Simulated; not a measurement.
# How long does MP2 take for C2H5ClNOSi?

C2H5ClNOSi (SMILES CC#[O+].N[Si]Cl) has 11 atoms, and is taken here with a charge of +1 and with spin multiplicity 1. A run at the MP2/def2-SVP level (117 basis functions) needed 4.8 s, on 1 thread of an Intel Xeon at 2.7 GHz.

Neighbour distances include: Si–Cl 2.10 Å, Si–N 1.69 Å, C–O 1.13 Å, C–C 1.40 Å. No bond of normal length joins C2H3O and SiNH2Cl, which come within 2.41 Å. Single points, computed with an electronic-structure code. Hardware for each run: 1 thread of an Intel Xeon at 2.7 GHz.
- PBE-D3(BJ) (aug-cc-pVDZ, 191 functions): 8.7 s; energy −958.08788 hartree
- SVWN5 (aug-cc-pVDZ, 191 functions): 5.7 s; energy −954.30532 hartree
- B97M-V (aug-cc-pVDZ, 191 functions): 34 s; energy −958.44158 hartree
- HF (aug-cc-pVDZ, 191 functions): 5.7 s; energy −956.18119 hartree
- B3LYP (aug-cc-pVDZ, 191 functions): 11 s; energy −958.68973 hartree
- MP2 (def2-SVP, 117 functions; 14 frozen orbitals): 4.8 s; energy −956.57855 hartree, correlation energy −0.83159 hartree

On like hardware and at like settings, B3LYP/aug-cc-pVDZ took about 1.8 times as long as HF/aug-cc-pVDZ. No ratio to HF/aug-cc-pVDZ is drawn for MP2/def2-SVP, since the runs differ in settings.

The MP2/def2-SVP run was launched with `dft run in.yaml --threads 1 --pin off --max-ram 2610MiB --events-out events.jsonl --progress --plain --runs-dir runs`.

Times are wall-clock times, each measured once on a shared host, where other jobs can slow it. The program was a development build of December 2026, and later builds may differ in speed. Unless noted, its times include a search for a lower state from other starts. The results hold for the settings shown, and need not be converged.
